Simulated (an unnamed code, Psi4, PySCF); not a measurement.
How long does CCSD(T) take for BH2S2Cl?

BH2S2Cl (SMILES SB(S)Cl) has 6 atoms, and is taken here as neutral and with spin multiplicity 1. A run at the CCSD(T)/def2-TZVPP level (185 basis functions) needed 24 s in the unnamed code, on 4 threads of an Arm Neoverse V1.

Neighbour distances: B–Cl 1.76 Å, B–S 1.79 to 1.80 Å, S–H 1.34 Å. Single points, computed with the unnamed code. Hardware for each run: 4 threads of an Arm Neoverse V1.

Method        Basis                       Energy (hartree)  Correlation energy (hartree)  HOMO–LUMO gap (eV)  Dipole (D)  Wall time  Notes
LDA           def2-TZVPP (185 functions)  −1278.27546       –                             4.61                –           0.70 s
revPBE-D4     def2-TZVPP (185 functions)  −1282.57013       –                             4.74                –           1.1 s
B97M-V        def2-TZVPP (185 functions)  −1282.48029       –                             5.45                –           6.0 s
r²SCAN-D4     def2-TZVPP (185 functions)  −1282.68958       –                             5.23                1.11        3.2 s      also forces
CAM-B3LYP-D4  def2-TZVPP (185 functions)  −1282.80683       –                             9.20                –           2.0 s
HSE06-D4      def2-TZVPP (185 functions)  −1282.30544       –                             5.99                –           2.0 s
PBE0-D4       def2-TZVPP (185 functions)  −1282.32993       –                             6.76                –           1.8 s
PBE-QIDH      def2-TZVPP (185 functions)  −1282.06595       –                             –                   –           2.9 s      16 frozen orbitals
MP2           def2-QZVPP (327 functions)  −1281.29343       −0.69943                      –                   –           8.0 s      16 frozen orbitals
RPA@PBE       def2-TZVPP (185 functions)  −1281.58918       −1.08076                      –                   –           2.4 s      16 frozen orbitals
CCSD(T)       def2-TZVPP (185 functions)  −1281.28446       −0.72615                      –                   –           24 s       16 frozen orbitals

On like hardware and at like settings, PBE-QIDH/def2-TZVPP took about 2.5 times as long as revPBE-D4/def2-TZVPP, RPA@PBE/def2-TZVPP about 2.1 times and CCSD(T)/def2-TZVPP about 20 times. No ratio to revPBE-D4/def2-TZVPP is drawn for r²SCAN-D4/def2-TZVPP or MP2/def2-QZVPP, since the runs differ in settings.

Neighbour distances: B–Cl 1.76 Å, B–S 1.79 to 1.80 Å, S–H 1.34 Å. Single points, run with PySCF 2.14.0. Settings: def2-TZVPP (185 functions). Each run used 1 thread of an Arm Neoverse V1.

Method     Energy (hartree)  Correlation energy (hartree)  HOMO–LUMO gap (eV)  Dipole (D)  Notes
PBE-D4     −1282.22361       –                             4.70                1.06
r²SCAN-D4  −1282.68958       –                             5.23                1.11
ωB97M-V    −1282.70932       –                             10.95               1.08
B2PLYP     −1282.37731       –                             –                   –           16 frozen orbitals
MP2        −1281.20033       −0.64202                      –                   –           16 frozen orbitals

No ratio to PBE-D4 is drawn for the higher levels, since the runs differ in settings.

Neighbour distances: B–Cl 1.76 Å, B–S 1.79 to 1.80 Å, S–H 1.34 Å. Single points, computed with Psi4 1.11. Settings: density fitting.

Method     Basis                       Energy (hartree)  Correlation energy (hartree)  HOMO–LUMO gap (eV)  Dipole (D)  Notes
PBE-D4     def2-TZVPP (185 functions)  −1282.22366       –                             4.70                1.06
r²SCAN-D4  def2-TZVPP (185 functions)  −1282.68959       –                             5.23                1.11
ωB97M-V    def2-TZVPP (185 functions)  −1282.70939       –                             10.96               1.07
MP2        def2-QZVPP (327 functions)  −1281.29298       −0.69911                      –                   –           16 frozen orbitals; density fitting for correlation
CCSD(T)    def2-TZVPP (185 functions)  −1281.28540       −0.72720                      –                   –           16 frozen orbitals; density fitting for correlation

No ratio to PBE-D4/def2-TZVPP is drawn for the higher levels, since the runs differ in hardware or settings.

The CCSD(T)/def2-TZVPP (unnamed code) run was launched with:
    dft run in.yaml --threads 4 --pin off --events-out ev --progress --plain --max-ram 10444MiB

Times are wall-clock times, each measured once on a host shared with other jobs, which makes it rough. The times of the unnamed code are those of a development build of December 2026. Unless noted, its times include a search for a lower state from other starts. The results hold for the settings shown, and need not be converged.
